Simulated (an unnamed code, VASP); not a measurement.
# What r²SCAN cost for TiNCl

The system is a crystal of composition TiNCl. A relaxation of cell and atoms at the r²SCAN+rVV10 level (6 atoms, 12×12×4 k mesh) finished in 61 s in the unnamed code, on 2 threads of an Arm Neoverse V1.

Starting cell: 6 atoms, space group P6_3/mmc, edges of 3.847, 3.847 and 5.561 Å, angles of 90°, 90° and 120°, 11.88 Å³ per atom. Relaxation of cell and atoms, run with the unnamed code. Further output: fields on a grid. Settings: plane waves to 500 eV with PAW; a 12×12×4 k mesh; no spin polarisation. r²SCAN+rVV10 took 61 s on 2 threads of an Arm Neoverse V1. Result: relaxed volume 12.17 Å³/atom, no gap.

Another cell: 6 atoms, space group P6_3/mmc, edges of 3.847, 3.847 and 5.544 Å, angles of 90°, 90° and 120°, 11.84 Å³ per atom. Single point with forces, stress and fields on a grid, run with VASP 6.6.1. Settings: plane waves to 600 eV with PAW (Cl, N, Ti_sv); a 6×6×4 k mesh; no spin polarisation; PBEsol. Result: no gap, pressure 0.3 GPa.

The r²SCAN+rVV10 run was launched with `dft run input.yaml --threads 2 --pin off --max-ram 2211MiB --backend cpu --events-out ev --progress --plain --runs-dir out`.

Times are wall-clock times, each measured once on a shared host, where other jobs can slow it. The unnamed code was a development build of December 2026, and later builds may differ in speed. Results belong to these settings; their convergence is not shown here.
